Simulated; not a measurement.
C6H14O at 11 levels of theory: results, times and hardware

C6H14O (SMILES CCCCC(C)O) has 21 atoms, and is taken here as neutral and with spin multiplicity 1. A run at the CCSD(T)/def2-TZVPP level (413 basis functions) took 16 s, on one NVIDIA H100 GPU and 2 threads of an AMD EPYC 7R13 (Zen 3).

Neighbour distances: C–O 1.42 Å, C–C 1.52 Å, O–H 0.96 Å, C–H 1.09 to 1.10 Å. Single points, run with an electronic-structure code. Each one ran with one NVIDIA H100 GPU and 2 threads of an AMD EPYC 7R13 (Zen 3).

Method     Basis                       Energy (hartree)  Correlation energy (hartree)  HOMO–LUMO gap (eV)  Dipole (D)  Wall time  Notes
BLYP-D4    def2-TZVPP (413 functions)  −312.28581        –                             6.18                –           3.5 s
revPBE-D4  def2-TZVPP (413 functions)  −312.36378        –                             6.31                –           3.8 s
B97M-V     def2-TZVPP (413 functions)  −312.40367        –                             6.96                –           6.0 s
r²SCAN-D4  def2-TZVPP (413 functions)  −312.23300        –                             7.30                1.46        5.5 s      also forces
BHLYP-D4   def2-TZVPP (413 functions)  −312.24186        –                             10.91               –           2.7 s
HSE06-D4   def2-TZVPP (413 functions)  −312.03641        –                             7.96                –           3.2 s
PBE0-D4    def2-TZVPP (413 functions)  −312.05619        –                             8.73                –           4.4 s
PBE-QIDH   def2-TZVPP (413 functions)  −312.00584        –                             –                   –           4.6 s      7 frozen orbitals
MP2        def2-QZVPP (819 functions)  −311.74463        −1.38437                      –                   –           6.0 s      7 frozen orbitals
RPA@PBE    def2-TZVPP (413 functions)  −312.43000        −2.15206                      –                   –           3.5 s      7 frozen orbitals
CCSD(T)    def2-TZVPP (413 functions)  −311.76663        −1.42106                      –                   –           16 s       7 frozen orbitals

No ratio to BLYP-D4/def2-TZVPP is drawn for the higher levels, because of different settings or a GPU on a shared host.

The CCSD(T)/def2-TZVPP run was launched with:
    dft run in.yaml --threads 2 --pin off --events-out ev --progress --plain --max-ram 22528MiB --backend cuda --devices 0, --max-vram 18GiB

Times are wall-clock times, each measured once on a host shared with other jobs, which makes it rough. Other jobs may have used the GPU too. The times of the program are those of a development build of December 2026. Unless noted, its times include a search for a lower state from other starts. Results belong to these settings; their convergence is not shown here.
